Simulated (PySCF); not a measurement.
# How long does B3LYP take for C5H8NP?

C5H8NP (SMILES CC=CPCC#N) has 15 atoms, and is taken here as neutral and with spin multiplicity 1. An NMR calculation at the B3LYP/pcSseg-1 level (166 basis functions) finished in 18 s in PySCF, on 1 thread of an Arm Neoverse V2. Every run below took under a minute.

Neighbour distances include: C–P 1.82 to 1.89 Å, C–N 1.16 Å, C–C 1.34 to 1.49 Å, P–H 1.43 Å. NMR calculations, run with PySCF 2.14.0 (with in-house routines). Settings: pcSseg-1 (166 functions); density fitting. Each one ran with 1 thread of an Arm Neoverse V2.
- B3LYP: 18 s; mean C shielding 88.9 ppm, mean H shielding 27.95 ppm, HOMO–LUMO gap 6.40 eV
- PBE0 (continuum solvent, cyclohexane): 18 s; mean C shielding 93.7 ppm, mean H shielding 27.70 ppm, HOMO–LUMO gap 6.86 eV

No ratio is drawn from the two times, since the runs differ in settings.

Each time is the wall time of a single run on a shared host, where other jobs can slow it. Results belong to these settings; their convergence is not shown here.
